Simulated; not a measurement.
How long does r²SCAN take for CH3AlClMg?

CH3AlClMg has 7 atoms, and is taken here with a charge of −1 and with spin multiplicity 1. A run at the r²SCAN-D4/def2-SVPD level (116 basis functions) took 1.9 s, on 2 threads of an Arm Neoverse V2. Every run below took under ten seconds.

Neighbour distances include: Mg–Cl 2.37 Å, Mg–Al 2.79 Å, Al–C 1.90 Å, Mg–C 2.25 Å. Single points, computed with an electronic-structure code. Each one ran with 2 threads of an Arm Neoverse V2.

Method     Basis                      Energy (hartree)  Wall time  Notes
r²SCAN-D4  def2-SVPD (116 functions)  −942.28638        1.9 s      no search from other starts
HF         STO-3G (35 functions)      −929.74206        0.10 s

No ratio is drawn from the two times, since the runs differ in settings.

The r²SCAN-D4/def2-SVPD run was launched with:
    dft run input.yaml --threads 2 --pin off --max-ram 4350MiB --events-out events.jsonl --progress --plain --runs-dir runs

Each time is the wall time of a single run on a shared host, where other jobs can slow it. The program was a development build of December 2026, and later builds may differ in speed. Unless noted, its times include a search for a lower state from other starts. Results belong to these settings; their convergence is not shown here.
